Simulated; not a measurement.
C2H6BCu: results and run times by method

C2H6BCu has 10 atoms, and is taken here as neutral and with spin multiplicity 1. A run at the CCSD(T)/def2-SVP level (103 basis functions) took 10 s, on 2 threads of an Intel Xeon Platinum 8375C (Ice Lake). Every run below took under a minute.

Neighbour distances include: Cu–C 1.93 Å, Cu–B 2.26 Å, B–C 1.54 to 1.59 Å, C–H 1.11 Å. Single points, computed with an electronic-structure code. Each one ran with 2 threads of an Intel Xeon Platinum 8375C (Ice Lake).

Method   Basis                       Energy (hartree)  Correlation energy (hartree)  HOMO–LUMO gap (eV)  Dipole (D)  Wall time  Notes
PBE0     def2-TZVPD (213 functions)  −1744.84109       –                             4.62                3.37        5.7 s      also forces
MP2      def2-TZVPP (241 functions)  −1744.19771       −1.33961                      –                   –           4.8 s      8 frozen orbitals
CCSD(T)  def2-SVP (103 functions)    −1743.32271       −0.80617                      –                   –           10 s       8 frozen orbitals

No ratio to PBE0/def2-TZVPD is drawn for MP2/def2-TZVPP or CCSD(T)/def2-SVP, since the runs differ in settings.

Another geometry was used too. Neighbour distances include: Cu–C 1.94 Å, Cu–B 2.19 Å, B–C 1.51 to 1.61 Å, C–H 1.08 to 1.09 Å. Single point, run with an electronic-structure code. Settings: def2-SVP (103 functions); no search from other starts. r²SCAN-D4 took 1.4 s on 2 threads of an Intel Xeon Platinum 8375C (Ice Lake). Result: energy −1744.78071 hartree.

The CCSD(T)/def2-SVP run was launched with:
    dft run input.yaml --threads 2 --pin off --max-ram 4350MiB --events-out events.jsonl --progress --plain --runs-dir runs

Each time is the wall time of a single run on a shared host, where other jobs can slow it. The times of the program are those of a development build of December 2026. Unless noted, its times include a search for a lower state from other starts. The results hold for the settings shown, and need not be converged.
